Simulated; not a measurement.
# The cost of calculations on C4H7AlS

C4H7AlS has 13 atoms, and is taken here as neutral and with spin multiplicity 1. A run at the CCSD(T)/def2-SVP level (127 basis functions) finished in 29 s, on 2 threads of an Intel Xeon at 2.5 GHz (Skylake/Cascade Lake). Every run below took under a minute.

Neighbour distances include: Al–S 2.59 Å, C–S 1.89 Å, Al–C 1.92 to 1.96 Å, C–C 1.22 Å. Single points, computed with an electronic-structure code. Hardware for each run: 2 threads of an Intel Xeon at 2.5 GHz (Skylake/Cascade Lake).

| Method | Basis | Energy (hartree) | Correlation energy (hartree) | Wall time | Notes |
| --- | --- | --- | --- | --- | --- |
| MP2 | def2-TZVPP (306 functions) | −795.94672 | −0.90789 | 27 s | 14 frozen orbitals |
| CCSD(T) | def2-SVP (127 functions) | −795.46031 | −0.81995 | 29 s | 14 frozen orbitals |

No cost ratio is given, since the runs differ in settings.

Another geometry was used too. Neighbour distances include: Al–S 2.50 Å, C–S 1.88 Å, Al–C 1.94 to 2.01 Å, C–C 1.21 Å. Single point, computed with an electronic-structure code. Settings: def2-SVP (127 functions); no search from other starts. r²SCAN-D4 took 7.8 s on 2 threads of an Intel Xeon at 2.5 GHz (Skylake/Cascade Lake). Result: energy −796.74358 hartree, HOMO–LUMO gap 5.16 eV.

The CCSD(T)/def2-SVP run was launched with `dft run input.yaml --threads 2 --pin off --max-ram 5220MiB --events-out events.jsonl --progress --plain --runs-dir runs`.

Each time is the wall time of a single run on a host shared with other jobs, which makes it rough. The program was a development build of December 2026, and later builds may differ in speed. Unless noted, its times include a search for a lower state from other starts. The results hold for the settings shown, and need not be converged.
